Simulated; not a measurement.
# The cost of calculations on C2H6GaNO3

C2H6GaNO3 (SMILES OC1=[NH+][Ga-]([OH])([OH])[CH2]1) has 13 atoms, and is taken here as neutral and with spin multiplicity 1. A run at the CCSD(T)/def2-SVP level (146 basis functions) finished in 29 s, on 2 threads of an Intel Xeon 6975P-C (Granite Rapids).

Neighbour distances include: Ga–O 1.79 to 1.80 Å, Ga–N 2.18 Å, Ga–C 2.01 Å, C–O 1.33 Å. Single points, computed with an electronic-structure code. Each run used 2 threads of an Intel Xeon 6975P-C (Granite Rapids).

| Method | Basis | Energy (hartree) | Correlation energy (hartree) | Wall time | Notes |
| --- | --- | --- | --- | --- | --- |
| MP2 | def2-TZVPP (318 functions) | −2283.23052 | −1.47898 | 10 s | 15 frozen orbitals |
| CCSD(T) | def2-SVP (146 functions) | −2282.32961 | −1.26621 | 29 s | 15 frozen orbitals |

No cost ratio is given, since the runs differ in settings.

Another geometry was used too. Neighbour distances include: Ga–O 1.74 to 1.75 Å, Ga–N 2.19 Å, Ga–C 2.05 Å, C–O 1.32 Å. Single point, run with an electronic-structure code. Settings: def2-SVP (146 functions); no search from other starts. r²SCAN-D4 took 1.8 s on 2 threads of an Intel Xeon 6975P-C (Granite Rapids). Result: energy −2284.45962 hartree, HOMO–LUMO gap 5.30 eV.

The CCSD(T)/def2-SVP run was launched with `dft run input.yaml --threads 2 --pin off --max-ram 6090MiB --events-out events.jsonl --progress --plain --runs-dir runs`.

Each time is the wall time of a single run on a shared host, where other jobs can slow it. The program was a development build of December 2026, and later builds may differ in speed. Unless noted, its times include a search for a lower state from other starts. Results belong to these settings; their convergence is not shown here.
